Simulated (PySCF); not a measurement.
# C6H6O2 at 2 levels of theory: results, times and hardware

C6H6O2 (SMILES C#CC(=C)OC(C)=O) has 14 atoms, and is taken here as neutral and with spin multiplicity 1. An NMR calculation at the PBE0/pcSseg-1 level (166 basis functions) finished in 24 s in PySCF, on 1 thread of an Intel Xeon Platinum 8488C (Sapphire Rapids).

Neighbour distances: C–O 1.20 to 1.39 Å, C–C 1.20 to 1.51 Å, C–H 1.05 to 1.09 Å. NMR calculations with field gradients, run with PySCF 2.14.0 (with in-house routines). Settings: density fitting. Each run used 1 thread of an Intel Xeon Platinum 8488C (Sapphire Rapids).

| Method | Basis | Mean C shielding (ppm) | Mean H shielding (ppm) | HOMO–LUMO gap (eV) | Wall time | Notes |
| --- | --- | --- | --- | --- | --- | --- |
| PBE0 | pcSseg-1 (166 functions) | 81.6 | 28.20 | 6.16 | 24 s |  |
| ωB97X-D | pcseg-1 (142 functions) | 92.8 | 28.16 | 9.76 | 21 s | continuum solvent, tetrahydrofuran |

No cost ratio is given, since the runs differ in settings.

Times are wall-clock times, each measured once on a host shared with other jobs, which makes it rough. Results belong to these settings; their convergence is not shown here.
